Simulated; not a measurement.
# What r²SCAN and CCSD(T) cost for C3H5BN2S

C3H5BN2S (SMILES Bc1n[nH]cc1S) has 12 atoms, and is taken here as neutral and with spin multiplicity 1. A run at the CCSD(T)/def2-SVP level (127 basis functions) finished in 22 s, on 2 threads of an Intel Xeon Platinum 8259CL (Cascade Lake). Every run below took under a minute.

Neighbour distances include: C–S 1.76 Å, N–N 1.31 Å, C–N 1.36 to 1.37 Å, C–C 1.38 to 1.44 Å. Single points, run with an electronic-structure code. Each one ran with 2 threads of an Intel Xeon Platinum 8259CL (Cascade Lake).

| Method | Basis | Energy (hartree) | Correlation energy (hartree) | Wall time | Notes |
| --- | --- | --- | --- | --- | --- |
| MP2 | def2-TZVPP (298 functions) | −648.83570 | −1.15591 | 15 s | 11 frozen orbitals |
| CCSD(T) | def2-SVP (127 functions) | −648.28023 | −1.01931 | 22 s | 11 frozen orbitals |

No cost ratio is given, since the runs differ in settings.

Another geometry was used too. Neighbour distances include: C–S 1.75 Å, N–N 1.31 Å, C–N 1.34 to 1.35 Å, C–C 1.38 to 1.43 Å. Single point, run with an electronic-structure code. Settings: def2-SVP (127 functions); no search from other starts. r²SCAN-D4 took 2.5 s on 2 threads of an Intel Xeon Platinum 8259CL (Cascade Lake). Result: energy −649.35089 hartree, HOMO–LUMO gap 3.07 eV.

The CCSD(T)/def2-SVP run was launched with `dft run input.yaml --threads 2 --pin off --max-ram 5220MiB --events-out events.jsonl --progress --plain --runs-dir runs`.

Each time is the wall time of a single run on a shared host, where other jobs can slow it. The program was a development build of December 2026, and later builds may differ in speed. Unless noted, its times include a search for a lower state from other starts. The results hold for the settings shown, and need not be converged.
